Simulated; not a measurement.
# How long does B3LYP take for CH5ClSi2?

CH5ClSi2 (SMILES [SiH3]C=[SiH]Cl) has 9 atoms, and is taken here as neutral and with spin multiplicity 1. A geometry optimisation at the B3LYP-D4/def2-TZVP level (172 basis functions) finished in 78 s, on 1 thread of an Arm Neoverse V2.

Neighbour distances at the start: Si–Cl 2.06 Å, Si–C 1.72 to 1.86 Å, Si–H 1.49 to 1.51 Å, C–H 1.11 Å. Geometry optimisations, run with an electronic-structure code. Settings: def2-TZVP (172 functions).

| Method | Energy (hartree) | Dipole (D) | Wall time | Hardware |
| --- | --- | --- | --- | --- |
| LDA | −1076.14038 | 1.78 | 59 s | 1 thread, Arm Neoverse N1 |
| B3LYP-D4 | −1080.41965 | 1.85 | 78 s | 1 thread, Arm Neoverse V2 |

No ratio is drawn from the two times, since the runs differ in hardware.

The B3LYP-D4 run was launched with `dft run input.yaml --threads 1 --pin off --max-ram 2560MiB --backend cpu --events-out ev --progress --plain --runs-dir out`.

Each time is the wall time of a single run on a shared host, where other jobs can slow it. The times of the program are those of a development build of December 2026. Unless noted, its times include a search for a lower state from other starts. Results belong to these settings; their convergence is not shown here.
